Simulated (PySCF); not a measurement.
# Timings for C7H8Cl2: PBE0 and B3LYP

C7H8Cl2 (SMILES ClC(Cl)C1C=CC=CC1) has 17 atoms, and is taken here as neutral and with spin multiplicity 1. A TDDFT calculation at the B3LYP/def2-SVPD level (258 basis functions) took 58 s in PySCF, on 1 thread of an Intel Xeon Platinum 8488C (Sapphire Rapids). Every run below took under a minute.

Neighbour distances: C–Cl 1.78 Å, C–C 1.34 to 1.53 Å, C–H 1.09 to 1.11 Å. TDDFT calculation with polarisability, run with PySCF 2.14.0 (with in-house routines). Settings: def2-SVPD (258 functions); density fitting; continuum solvent, chloroform. B3LYP (6 singlets) took 58 s on 1 thread of an Intel Xeon Platinum 8488C (Sapphire Rapids). Result: lowest singlet excitation 4.50 eV, HOMO–LUMO gap 4.95 eV.

The geometry is the same as above. NMR calculation, computed with PySCF 2.14.0 (with in-house routines). Settings: pcSseg-1 (207 functions); density fitting; continuum solvent, chloroform. PBE0 took 39 s on 1 thread of an Intel Xeon Platinum 8488C (Sapphire Rapids). Result: mean C shielding 84.7 ppm, mean H shielding 26.46 ppm, HOMO–LUMO gap 5.38 eV.

Each time is the wall time of a single run on a shared host, where other jobs can slow it. The results hold for the settings shown, and need not be converged.
